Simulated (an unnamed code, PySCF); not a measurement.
C5H11F: results and run times by method

C5H11F (SMILES CCC(C)CF) has 17 atoms, and is taken here as neutral and with spin multiplicity 1.

Neighbour distances: C–F 1.37 Å, C–C 1.52 to 1.53 Å, C–H 1.09 to 1.10 Å. Single points, run with the unnamed code. Hardware for each run: 2 threads of an Arm Neoverse V2.

Method     Basis                     Energy (hartree)  Wall time  Notes
r²SCAN-D4  def2-SVP (139 functions)  −296.60613        2.7 s      no search from other starts
HF         STO-3G (41 functions)     −291.49027        0.22 s

No ratio is drawn from the two times, since the runs differ in settings.

Another geometry was used too. Neighbour distances: C–F 1.38 Å, C–C 1.52 to 1.54 Å, C–H 1.09 Å. NMR calculation, computed with PySCF 2.14.0 (with in-house routines). Settings: pcSseg-1 (157 functions); density fitting; PBE0. Result: mean C shielding 145.2 ppm, mean H shielding 29.95 ppm, HOMO–LUMO gap 10.31 eV.

The r²SCAN-D4/def2-SVP run was launched with:
    dft run input.yaml --threads 2 --pin off --max-ram 4350MiB --events-out events.jsonl --progress --plain --runs-dir runs

Times are wall-clock times, each measured once on a host shared with other jobs, which makes it rough. The unnamed code was a development build of December 2026, and later builds may differ in speed. Unless noted, its times include a search for a lower state from other starts. The results hold for the settings shown, and need not be converged.
